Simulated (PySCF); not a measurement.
# How long does PBE0 take for C7H12Ge?

C7H12Ge (SMILES C#C[CH]1CCC[CH2][GeH2]1) has 20 atoms, and is taken here as neutral and with spin multiplicity 1. An NMR calculation at the PBE0/pcSseg-1 level (220 basis functions) needed 61 s in PySCF, on 1 thread of an Arm Neoverse V1. Every run below took under five minutes.

Neighbour distances: Ge–C 1.96 to 1.99 Å, C–C 1.21 to 1.54 Å, Ge–H 1.54 to 1.55 Å, C–H 1.07 to 1.11 Å. NMR calculations, computed with PySCF 2.14.0 (with in-house routines). Settings: pcSseg-1 (220 functions); density fitting. Hardware for each run: 1 thread of an Arm Neoverse V1.
- KT2: 63 s; mean C shielding 144.2 ppm, mean H shielding 28.97 ppm, HOMO–LUMO gap 5.78 eV
- PBE0 (also field gradients): 61 s; mean C shielding 145.0 ppm, mean H shielding 29.24 ppm, HOMO–LUMO gap 7.91 eV

No cost ratio is given, since the runs differ in settings.

Each time is the wall time of a single run on a host shared with other jobs, which makes it rough. Results belong to these settings; their convergence is not shown here.
